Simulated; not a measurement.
# AlSiH4SF at 2 levels of theory: results, times and hardware

AlSiH4SF (SMILES [F][AlH2-][SiH+]S) has 8 atoms, and is taken here as neutral and with spin multiplicity 1. A run at the r²SCAN-D4/def2-SVP level (88 basis functions) needed 6.3 s, on 1 thread of an AMD EPYC (Zen 3).

Neighbour distances include: Si–S 2.14 Å, Al–Si 2.52 Å, Al–F 1.66 Å, S–H 1.33 Å. Single points, run with an electronic-structure code. Each run used 1 thread of an AMD EPYC (Zen 3).
- r²SCAN-D4 (def2-SVP, 88 functions; no search from other starts): 6.3 s; energy −1031.90299 hartree
- HF (STO-3G, 36 functions): 0.86 s; energy −1018.14448 hartree

No cost ratio is given, since the runs differ in settings.

The r²SCAN-D4/def2-SVP run was launched with `dft run input.yaml --threads 1 --pin off --max-ram 2610MiB --events-out events.jsonl --progress --plain --runs-dir runs`.

Each time is the wall time of a single run on a shared host, where other jobs can slow it. The program was a development build of December 2026, and later builds may differ in speed. Unless noted, its times include a search for a lower state from other starts. The results hold for the settings shown, and need not be converged.
